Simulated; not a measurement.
# How long does PBE0 take for C4Mg?

C4Mg has 5 atoms, and is taken here as neutral and with spin multiplicity 3, which need not be its ground state. A run at the PBE0-D4/def2-TZVP level (156 basis functions) needed 43 s, on 4 threads of an Arm Neoverse V1. Every run below took under a minute.

Neighbour distances: Mg–C 1.94 Å, C–C 1.22 to 1.36 Å. Single points, run with an electronic-structure code. Settings: def2-TZVP (156 functions); unrestricted; no search from other starts. Each run used 4 threads of an Arm Neoverse V1.

| Method | Energy (hartree) | Wall time | Notes |
| --- | --- | --- | --- |
| PBE-D4 | −351.98135 | 8.5 s | started from an earlier run |
| r²SCAN-D4 | −352.17996 | 38 s | started from an earlier run |
| PBE0-D4 | −351.99765 | 43 s |  |

No ratio to PBE-D4 is drawn for r²SCAN-D4 or PBE0-D4, because of different settings or a start from an earlier run.

The PBE0-D4 run was launched with `dft run in.yaml --threads 4 --pin off --events-out ev --progress --plain --max-ram 3916MiB`.

Each time is the wall time of a single run on a shared host, where other jobs can slow it. The times of the program are those of a development build of December 2026. The results hold for the settings shown, and need not be converged.
